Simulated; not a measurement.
What PBE and CCSD(T) cost for CH6ClFO2Si2

CH6ClFO2Si2 (SMILES O[Si](O)(F)C[SiH2]Cl) has 13 atoms, and is taken here as neutral and with spin multiplicity 1. A run at the CCSD(T)/def2-TZVPP level (334 basis functions) needed 11 s, on one NVIDIA H100 GPU and 2 threads of an AMD EPYC 7R13 (Zen 3). Every run below took under a minute.

Neighbour distances include: Si–Cl 2.08 Å, Si–F 1.60 Å, Si–O 1.62 to 1.63 Å, Si–C 1.85 to 1.86 Å. Single points, computed with an electronic-structure code. Hardware for each run: one NVIDIA H100 GPU and 2 threads of an AMD EPYC 7R13 (Zen 3).

Method     Basis                       Energy (hartree)  Correlation energy (hartree)  HOMO–LUMO gap (eV)  Dipole (D)  Wall time  Notes
PBE-D4     def2-TZVPP (334 functions)  −1330.82682       –                             6.83                1.20        3.9 s      also forces
r²SCAN-D4  def2-TZVPP (334 functions)  −1331.40750       –                             7.59                1.23        4.0 s      also forces
B3LYP-D4   def2-TZVPP (334 functions)  −1331.69775       –                             8.67                1.24        4.6 s      also forces
PBE0-D4    def2-TZVPP (334 functions)  −1330.93078       –                             9.11                –           3.3 s
ωB97X-V    def2-TZVPP (334 functions)  −1331.36672       –                             13.58               –           5.5 s
B2PLYP     def2-TZVPP (334 functions)  −1331.06802       –                             –                   –           3.0 s      19 frozen orbitals
MP2        def2-QZVPP (618 functions)  −1329.81753       −1.44141                      –                   –           6.0 s      19 frozen orbitals
CCSD(T)    def2-TZVPP (334 functions)  −1329.75560       −1.42487                      –                   –           11 s       19 frozen orbitals

No ratio to PBE-D4/def2-TZVPP is drawn for the higher levels, because of different settings or a GPU on a shared host.

The CCSD(T)/def2-TZVPP run was launched with:
    dft run in.yaml --threads 2 --pin off --events-out ev --progress --plain --max-ram 22528MiB --backend cuda --devices 0, --max-vram 18GiB

Times are wall-clock times, each measured once on a host shared with other jobs, which makes it rough. Other jobs may have used the GPU too. The program was a development build of December 2026, and later builds may differ in speed. Unless noted, its times include a search for a lower state from other starts. Results belong to these settings; their convergence is not shown here.
